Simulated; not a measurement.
# C3H3FLiNa at 2 levels of theory: results, times and hardware

C3H3FLiNa has 9 atoms, and is taken here as neutral and with spin multiplicity 1. A run at the r²SCAN-D4/def2-SVP level (95 basis functions) took 1.8 s, on 2 threads of an Arm Neoverse V2.

Neighbour distances include: Na–C 2.32 to 2.55 Å, C–C 1.22 to 1.41 Å, Li–F 1.55 Å, Li–C 2.13 to 2.49 Å. Single points, computed with an electronic-structure code. Each run used 2 threads of an Arm Neoverse V2.
- r²SCAN-D4 (def2-SVP, 95 functions; no search from other starts): 1.8 s; energy −385.38952 hartree
- HF (STO-3G, 37 functions): 0.20 s; energy −379.10378 hartree

No ratio is drawn from the two times, since the runs differ in settings.

The r²SCAN-D4/def2-SVP run was launched with `dft run input.yaml --threads 2 --pin off --max-ram 4350MiB --events-out events.jsonl --progress --plain --runs-dir runs`.

Each time is the wall time of a single run on a host shared with other jobs, which makes it rough. The program was a development build of December 2026, and later builds may differ in speed. Unless noted, its times include a search for a lower state from other starts. Results belong to these settings; their convergence is not shown here.
